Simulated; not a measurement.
# The cost of calculations on GaGeH3

GaGeH3 has 5 atoms, and is taken here as neutral and with spin multiplicity 3, which need not be its ground state. A run at the CCSDT(Q)/cc-pVDZ level (69 basis functions) needed 8.0 s, on one NVIDIA H100 GPU and 2 threads of an AMD EPYC 7R13 (Zen 3). Every run below took under a minute.

Neighbour distances: Ga–Ge 2.32 Å, Ge–H 1.69 Å, Ga–H 1.58 Å. Single points, computed with an electronic-structure code. Settings: cc-pVDZ (69 functions); unrestricted.

| Method | Energy (hartree) | Correlation energy (hartree) | Wall time | Hardware | Notes |
| --- | --- | --- | --- | --- | --- |
| PBE | −4002.83400 | – | 9.0 s | 1 thread, AMD EPYC 7R13 (Zen 3) |  |
| B97M-V | −4002.67755 | – | 34 s | 1 thread, AMD EPYC 7R13 (Zen 3) |  |
| r²SCAN | −4003.42107 | – | 22 s | 1 thread, AMD EPYC 7R13 (Zen 3) |  |
| HF | −4000.14877 | – | 6.5 s | 1 thread, AMD EPYC 7R13 (Zen 3) |  |
| B3LYP | −4003.54239 | – | 9.5 s | 1 thread, AMD EPYC 7R13 (Zen 3) |  |
| PBE0 | −4002.92804 | – | 5.5 s | 1 thread, AMD EPYC 7R13 (Zen 3) |  |
| ωB97M-V | −4003.21002 | – | 22 s | 1 thread, AMD EPYC 7R13 (Zen 3) |  |
| B2PLYP | −4002.59451 | – | 7.5 s | 1 thread, AMD EPYC 7R13 (Zen 3) | 28 frozen orbitals |
| RPA@PBE | −4000.41150 | −0.30730 | 16 s | 1 thread, AMD EPYC 7R13 (Zen 3) | 28 frozen orbitals |
| CCSD(T) | −4000.32978 | −0.18100 | 24 s | 1 thread, AMD EPYC 7R13 (Zen 3) | 28 frozen orbitals |
| CCSDT(Q) | −4000.33140 | −0.18262 | 8.0 s | 1 × NVIDIA H100 + 2 threads, AMD EPYC 7R13 (Zen 3) | 28 frozen orbitals |

No ratio to PBE is drawn for the higher levels, because of different hardware or searches for a lower state. CCSDT(Q) lies 1.62 millihartree below CCSD(T).

The CCSDT(Q) run was launched with `dft run in.yaml --threads 2 --pin off --events-out ev --progress --plain --max-ram 24576MiB --backend cuda --devices 0, --max-vram 18GiB`.

Each time is the wall time of a single run on a shared host, where other jobs can slow it. Other jobs may have used the GPU too. The times of the program are those of a development build of December 2026. Unless noted, its times include a search for a lower state from other starts. Results belong to these settings; their convergence is not shown here.
